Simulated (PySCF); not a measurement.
# What PBE and B3LYP cost for CH5NO2Si2

CH5NO2Si2 (SMILES N#C[SiH2][SiH](O)O) has 11 atoms, and is taken here as neutral and with spin multiplicity 1. An NMR calculation at the B3LYP/pcSseg-2 level (300 basis functions) took 45 s in PySCF, on 1 thread of an Arm Neoverse V1. Every run below took under a minute.

Neighbour distances include: Si–Si 2.34 Å, Si–O 1.65 to 1.66 Å, Si–C 1.87 Å, C–N 1.16 Å. NMR calculations, computed with PySCF 2.14.0 (with in-house routines). Settings: pcSseg-2 (300 functions); density fitting. Each run used 1 thread of an Arm Neoverse V1.

| Method | Mean C shielding (ppm) | Mean H shielding (ppm) | HOMO–LUMO gap (eV) | Wall time |
| --- | --- | --- | --- | --- |
| BLYP | 53.4 | 27.79 | 5.25 | 55 s |
| PBE | 56.6 | 27.52 | 5.20 | 57 s |
| B3LYP | 52.9 | 27.86 | 6.97 | 45 s |
| B97-2 | 58.2 | 27.86 | 7.12 | 51 s |
| PBE0 | 56.0 | 27.68 | 7.35 | 51 s |

With matching settings and hardware, PBE0 took about 0.90 times as long as PBE. A ratio under one can come from fewer iterations or a quieter host.

Each time is the wall time of a single run on a shared host, where other jobs can slow it. The results hold for the settings shown, and need not be converged.
